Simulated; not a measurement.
# How long does HSE06 take for Sr8BeTi7O24?

The system is a supercell of composition Sr8BeTi7O24. A run at the HSE06 level (40 atoms, 1×1×1 shifted k mesh) took 2.0 min, on 7 threads of an Arm Neoverse V2. Every run below took under five minutes.

Cell: 40 atoms, edges of 7.783 Å, angles of 90°, 11.79 Å³ per atom. Single points with forces, populations and analysis of states, run with an electronic-structure code. Settings: a 1×1×1 shifted k mesh; no spin polarisation; symmetry off. Each run used 7 threads of an Arm Neoverse V2.

| Method | Basis | Gap (eV) | Largest force (eV/Å) | Wall time |
| --- | --- | --- | --- | --- |
| r²SCAN | PAW, 500 eV | 0.08 | 0.199 | 16 s |
| HSE06 | PAW, 420 eV | 0.48 | 0.302 | 2.0 min |

No ratio is drawn from the two times, since the runs differ in settings. At one k point in this cell, the results of HSE06 may be off.

The HSE06 run was launched with `dft run in.yaml --threads 7 --pin off --max-ram 13300MiB --runs-dir r --events-out ev --progress --plain`.

Each time is the wall time of a single run on a host shared with other jobs, which makes it rough. The program was a development build of December 2026, and later builds may differ in speed. Gaps lie between the cell's highest filled and lowest empty level on the k mesh. The 1×1×1 mesh is coarse, and a denser one would cost more. Results belong to these settings; their convergence is not shown here.
